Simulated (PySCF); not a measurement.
# The cost of calculations on C4H9FO2S

C4H9FO2S (SMILES CC(C)(F)S(C)(=O)=O) has 17 atoms, and is taken here as neutral and with spin multiplicity 1. An NMR calculation at the PBE0/pcSseg-1 level (188 basis functions) needed 32 s in PySCF, on 1 thread of an Arm Neoverse V1. Every run below took under a minute.

Neighbour distances include: S–O 1.43 to 1.44 Å, C–S 1.82 to 1.87 Å, C–F 1.38 Å, C–C 1.51 Å. NMR calculations with field gradients, computed with PySCF 2.14.0 (with in-house routines). Settings: density fitting. Each run used 1 thread of an Arm Neoverse V1.

| Method | Basis | Mean C shielding (ppm) | Mean H shielding (ppm) | HOMO–LUMO gap (eV) | Wall time |
| --- | --- | --- | --- | --- | --- |
| LDA | 6-311G** (206 functions) | 133.8 | 29.68 | 6.59 | 44 s |
| revPBE | pcSseg-0 (94 functions) | 135.6 | 30.91 | 6.19 | 13 s |
| PBE0 | pcSseg-1 (188 functions) | 137.5 | 29.62 | 9.04 | 32 s |

No ratio to LDA/6-311G** is drawn for PBE0/pcSseg-1, since the runs differ in settings.

Times are wall-clock times, each measured once on a host shared with other jobs, which makes it rough. The results hold for the settings shown, and need not be converged.
